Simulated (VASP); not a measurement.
# Timings for UYSb2: PBE and r²SCAN

The system is a crystal of composition UYSb2. A run at the r²SCAN+U level (4 atoms, 6×6×6 k mesh) took 51 min in VASP, with 1 MPI rank on an Intel Xeon 6975P-C (Granite Rapids).

Cell: 8 atoms, space group R-3m, edges of 7.742, 7.742 and 15.484 Å, angles of 32.5°, 29.82 Å³ per atom. Single point with forces, stress and populations, run with VASP 6.6.1. Settings: plane waves to 500 eV with PAW (Sb, U, Y_sv); a 10×10×5 k mesh; spin-polarised. PBE took 87 min with 4 MPI ranks on an Intel Xeon Platinum 8375C (Ice Lake). Result: no gap, pressure 0.0 GPa, largest force 0.007 eV/Å.

Another cell: 4 atoms, space group R-3m, edges of 7.778 Å, angles of 33.3°, 31.62 Å³ per atom. Single point with forces, stress, populations and fields on a grid, run with VASP 6.6.1. Settings: plane waves to 800 eV with PAW (Sb, U, Y_sv); a 6×6×6 k mesh; spin-polarised. r²SCAN+U (U = 2 eV on U) took 51 min with 1 MPI rank on an Intel Xeon 6975P-C (Granite Rapids). Result: no gap, pressure −0.4 GPa, largest force 0.040 eV/Å, net moment 2.93 μB.

The time of r²SCAN+U includes a first step with PBE, which took 19 min.

Each step of the r²SCAN+U run was launched with `mpirun -np 1 vasp_std > vasp.out`.

Times are wall-clock times, each measured once on a host shared with other jobs, which makes it rough. Some runs may not have reached the lowest state. The results hold for the settings shown, and need not be converged.
